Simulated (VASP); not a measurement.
# SrCa7F16 at 2 levels of theory: results, times and hardware

The system is a supercell of composition SrCa7F16. A run at the r²SCAN level (24 atoms, 3×3×3 k mesh) needed 16 min in VASP, with 1 MPI rank on an AMD EPYC 9R45 (Zen 5).

Cell: 24 atoms, edges of 7.724 Å, angles of 60°, 13.58 Å³ per atom. Single points with forces and stress, computed with VASP 6.6.1. Settings: plane waves to 520 eV with PAW (Ca_sv, F, Sr_sv); a 3×3×3 k mesh; no spin polarisation. Each one ran with 1 MPI rank on an AMD EPYC 9R45 (Zen 5).

| Method | Gap (eV) | Pressure (GPa) | Largest force (eV/Å) | Wall time | Notes |
| --- | --- | --- | --- | --- | --- |
| PBE | 7.29 | 4.4 | 0.022 | 7.3 min | also fields on a grid |
| r²SCAN | 7.95 | 1.7 | 0.027 | 16 min | also field gradients |

No ratio is drawn from the two times, since the runs differ in settings. From PBE to r²SCAN the gap goes from 7.29 to 7.95 eV. The time of r²SCAN includes a first step with PBE, which took 3.7 min.

Each step of the r²SCAN run was launched with `mpirun -np 1 vasp_std > vasp.out`.

Each time is the wall time of a single run on a host shared with other jobs, which makes it rough. Gaps lie between the cell's highest filled and lowest empty level on the k mesh. Results belong to these settings; their convergence is not shown here.
